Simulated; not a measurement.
# Timings for InSiH4OF3: r²SCAN, CCSD(T) and more

InSiH4OF3 (SMILES [F][InH2-][OH+][SiH](F)F) has 10 atoms, and is taken here as neutral and with spin multiplicity 1. A run at the CCSD(T)/def2-SVP level (120 basis functions) needed 22 s, on 2 threads of an Intel Xeon 6975P-C (Granite Rapids). Every run below took under a minute.

Neighbour distances include: In–F 2.08 Å, In–O 2.37 Å, Si–F 1.60 to 1.61 Å, Si–O 1.64 Å. Single points, computed with an electronic-structure code. Settings: core potential. Each run used 2 threads of an Intel Xeon 6975P-C (Granite Rapids).
- MP2 (def2-TZVPP, 272 functions; 13 frozen orbitals): 6.3 s; energy −855.47327 hartree, correlation energy −1.41803 hartree
- CCSD(T) (def2-SVP, 120 functions; 13 frozen orbitals): 22 s; energy −854.44167 hartree, correlation energy −0.99266 hartree

No ratio is drawn from the two times, since the runs differ in settings.

Another geometry was used too. Neighbour distances include: In–F 2.00 Å, In–O 2.43 Å, Si–F 1.59 Å, Si–O 1.62 Å. Single point, computed with an electronic-structure code. Settings: def2-SVP (120 functions); no search from other starts; core potential. r²SCAN-D4 took 1.4 s on 2 threads of an Intel Xeon 6975P-C (Granite Rapids). Result: energy −856.46196 hartree, HOMO–LUMO gap 6.06 eV.

The CCSD(T)/def2-SVP run was launched with `dft run input.yaml --threads 2 --pin off --max-ram 5220MiB --events-out events.jsonl --progress --plain --runs-dir runs`.

Each time is the wall time of a single run on a shared host, where other jobs can slow it. The times of the program are those of a development build of December 2026. Unless noted, its times include a search for a lower state from other starts. Results belong to these settings; their convergence is not shown here.
